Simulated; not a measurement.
# AsS at 10 levels of theory: results, times and hardware

AsS has 2 atoms, and is taken here with a charge of +1 and with spin multiplicity 5, which need not be its ground state. A run at the CCSD(T)/def2-QZVPP level (159 basis functions) finished in 56 s, on 1 thread of an Arm Neoverse V1. Every run below took under a minute.

Neighbour distances: As–S 2.26 Å. Single points, computed with an electronic-structure code. Settings: def2-QZVPP (159 functions). Each one ran with 1 thread of an Arm Neoverse V1.

| Method | Energy (hartree) | Correlation energy (hartree) | Wall time | Notes |
| --- | --- | --- | --- | --- |
| BLYP | −2633.75027 | – | 10 s | unrestricted |
| PBE | −2633.18557 | – | 10 s | unrestricted |
| B97M-V | −2633.16204 | – | 36 s | unrestricted |
| r²SCAN | −2633.65148 | – | 26 s | unrestricted |
| HF | −2631.45322 | – | 8.0 s | unrestricted |
| B3LYP | −2633.74705 | – | 8.0 s | unrestricted |
| PBE0 | −2633.28078 | – | 8.0 s | unrestricted |
| ωB97M-V | −2633.54185 | – | 28 s | unrestricted |
| B2PLYP | −2633.15715 | – | 16 s | 19 frozen orbitals; unrestricted |
| CCSD(T) | −2631.69754 | −0.25750 | 56 s | 19 frozen orbitals; restricted open-shell |

No ratio to PBE is drawn for the higher levels, because of different settings or searches for a lower state.

The CCSD(T) run was launched with `dft run in.yaml --threads 1 --pin off --events-out ev --progress --plain --max-ram 2393MiB`.

Each time is the wall time of a single run on a host shared with other jobs, which makes it rough. The times of the program are those of a development build of December 2026. Unless noted, its times include a search for a lower state from other starts. The results hold for the settings shown, and need not be converged.
